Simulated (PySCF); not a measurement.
# The cost of calculations on Si4NH9

Si4NH9 (SMILES N[SiH]1[SiH2][SiH2][SiH2]1) has 14 atoms, and is taken here as neutral and with spin multiplicity 1. An NMR calculation at the PBE0/pcSseg-1 level (158 basis functions) took 17 s in PySCF, on 1 thread of an Intel Xeon 6975P-C (Granite Rapids).

Neighbour distances: Si–Si 2.35 to 2.37 Å, Si–N 1.73 Å, Si–H 1.47 Å, N–H 1.01 Å. NMR calculations with field gradients, run with PySCF 2.14.0 (with in-house routines). Settings: pcSseg-1 (158 functions); density fitting.

| Method | Mean H shielding (ppm) | HOMO–LUMO gap (eV) | Wall time | Hardware | Notes |
| --- | --- | --- | --- | --- | --- |
| KT2 | 28.17 | 3.22 | 16 s | 1 thread, Arm Neoverse V2 | also a triplet excitation |
| PBE | 28.17 | 3.24 | 21 s | 1 thread, Arm Neoverse V2 | also a triplet excitation |
| PBE0 | 28.37 | 5.10 | 17 s | 1 thread, Intel Xeon 6975P-C (Granite Rapids) | also fields on a grid |

No ratio to PBE is drawn for PBE0, since the runs differ in hardware and settings.

Each time is the wall time of a single run on a host shared with other jobs, which makes it rough. The results hold for the settings shown, and need not be converged.
